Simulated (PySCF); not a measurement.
C6H10N2 at 2 levels of theory: results, times and hardware

C6H10N2 (SMILES CCc1cnn(C)c1) has 18 atoms, and is taken here as neutral and with spin multiplicity 1. An NMR calculation at the PBE0/pcSseg-1 level (186 basis functions) needed 21 s in PySCF, on 1 thread of an AMD EPYC 9R14 (Zen 4). Every run below took under a minute.

Neighbour distances: N–N 1.33 Å, C–N 1.32 to 1.43 Å, C–C 1.38 to 1.53 Å, C–H 1.07 to 1.09 Å. NMR calculations with field gradients, run with PySCF 2.14.0 (with in-house routines). Settings: density fitting. Each one ran with 1 thread of an AMD EPYC 9R14 (Zen 4).

Method  Basis                     Mean C shielding (ppm)  Mean H shielding (ppm)  HOMO–LUMO gap (eV)  Wall time  Notes
PBE     def2-SVP (162 functions)  116.7                   28.41                   5.31                30 s       also fields on a grid
PBE0    pcSseg-1 (186 functions)  105.5                   28.21                   7.28                21 s

No cost ratio is given, since the runs differ in settings.

Each time is the wall time of a single run on a host shared with other jobs, which makes it rough. The results hold for the settings shown, and need not be converged.
